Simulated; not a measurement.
# CH5AlBO at 6 levels of theory: results, times and hardware

CH5AlBO has 9 atoms, and is taken here with a charge of +1 and with spin multiplicity 1. A run at the CCSD(T)/def2-TZVPP level (205 basis functions) took 47 s, on 2 threads of an Arm Neoverse V2. Every run below took under a minute.

Neighbour distances include: Al–B 2.04 Å, C–O 1.53 Å, B–C 1.42 Å, Al–H 1.57 Å. Single points, computed with an electronic-structure code. Settings: def2-TZVPP (205 functions). Each run used 2 threads of an Arm Neoverse V2.

| Method | Energy (hartree) | Correlation energy (hartree) | HOMO–LUMO gap (eV) | Wall time | Notes |
| --- | --- | --- | --- | --- | --- |
| PBE-D4 | −383.01063 | – | – | 1.9 s |  |
| r²SCAN-D4 | −383.20895 | – | – | 3.8 s |  |
| B3LYP-D4 | −383.35836 | – | – | 2.8 s |  |
| PBE0-D4 | −383.04019 | – | 4.92 | 2.5 s |  |
| ωB97M-V | −383.24067 | – | – | 8.0 s |  |
| CCSD(T) | −382.59357 | −0.63389 | – | 47 s | 8 frozen orbitals |

At the same numerical settings on the same kind of machine, r²SCAN-D4 took about 2.0 times as long as PBE-D4, ωB97M-V about 4.2 times and CCSD(T) about 25 times.

The CCSD(T) run was launched with `dft run in.yaml --threads 2 --pin off --events-out ev --progress --plain --max-ram 4352MiB`.

Each time is the wall time of a single run on a shared host, where other jobs can slow it. The program was a development build of December 2026, and later builds may differ in speed. Unless noted, its times include a search for a lower state from other starts. Results belong to these settings; their convergence is not shown here.
